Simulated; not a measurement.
Timings for SnBi: PBE, HSE06 and more

The system is a crystal of composition SnBi. A run at the HSE06 level (2 atoms, 6×6×6 k mesh) needed 3.8 min, on 2 threads of an Arm Neoverse V2. Every run below took under five minutes.

Cell: 2 atoms, space group Pm-3m, edges of 3.904 Å, angles of 90°, 29.75 Å³ per atom. Single points with forces, stress, bands on a path, DOS and populations, computed with an electronic-structure code. Settings: no spin polarisation.

Method  Basis        k mesh    Gap (eV)  Pressure (GPa)  Wall time  Hardware                         Notes
PBE     PAW, 420 eV  12×12×12  none      0.0             49 s       1 thread, AMD EPYC 7R43 (Zen 3)  also Bader charges and fields on a grid
r²SCAN  PAW, 500 eV  12×12×12  none      −1.0            75 s       1 thread, AMD EPYC 7R43 (Zen 3)  also Bader charges
HSE06   PAW, 420 eV  6×6×6     none      −1.4            3.8 min    2 threads, Arm Neoverse V2       also fields on a grid

No ratio to PBE is drawn for r²SCAN or HSE06, since the runs differ in hardware or settings.

Starting cell: 2 atoms, space group Pm-3m, edges of 3.922 Å, angles of 90°, 30.16 Å³ per atom. Relaxations of cell and atoms, run with an electronic-structure code. Settings: a 12×12×12 k mesh; no spin polarisation.

Method  Basis        Relaxed volume (Å³/atom)  Gap (eV)  Wall time  Hardware                    Notes
PBE     PAW, 420 eV  29.75                     none      9.3 s      2 threads, Arm Neoverse V2
r²SCAN  PAW, 500 eV  29.21                     none      61 s       1 thread, Arm Neoverse V1   also fields on a grid

No cost ratio is given, since the runs differ in hardware and settings.

The HSE06 run was launched with:
    dft run input.yaml --threads 2 --pin off --max-ram 5120MiB --backend cpu --events-out ev --progress --plain --runs-dir out

Times are wall-clock times, each measured once on a host shared with other jobs, which makes it rough. The program was a development build of December 2026, and later builds may differ in speed. The results hold for the settings shown, and need not be converged.
